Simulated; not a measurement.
# CH5GaMgSe at 2 levels of theory: results, times and hardware

CH5GaMgSe has 9 atoms, and is taken here as neutral and with spin multiplicity 1. A run at the r²SCAN-D4/def2-SVP level (121 basis functions) needed 2.3 s, on 2 threads of an Arm Neoverse V2. Every run below took under ten seconds.

Neighbour distances: Mg–Se 2.46 Å, C–Se 1.96 Å, Mg–H 1.59 Å, C–H 1.09 to 1.10 Å. No bond of normal length joins CH4MgSe, Ga and H, which come within 2.13 Å. Single points, run with an electronic-structure code. Each run used 2 threads of an Arm Neoverse V2.

| Method | Basis | Energy (hartree) | Wall time | Notes |
| --- | --- | --- | --- | --- |
| r²SCAN-D4 | def2-SVP (121 functions) | −4566.86762 | 2.3 s | no search from other starts |
| HF | STO-3G (55 functions) | −4511.74623 | 1.9 s |  |

No cost ratio is given, since the runs differ in settings.

The r²SCAN-D4/def2-SVP run was launched with `dft run input.yaml --threads 2 --pin off --max-ram 4350MiB --events-out events.jsonl --progress --plain --runs-dir runs`.

Each time is the wall time of a single run on a host shared with other jobs, which makes it rough. The times of the program are those of a development build of December 2026. Unless noted, its times include a search for a lower state from other starts. Results belong to these settings; their convergence is not shown here.
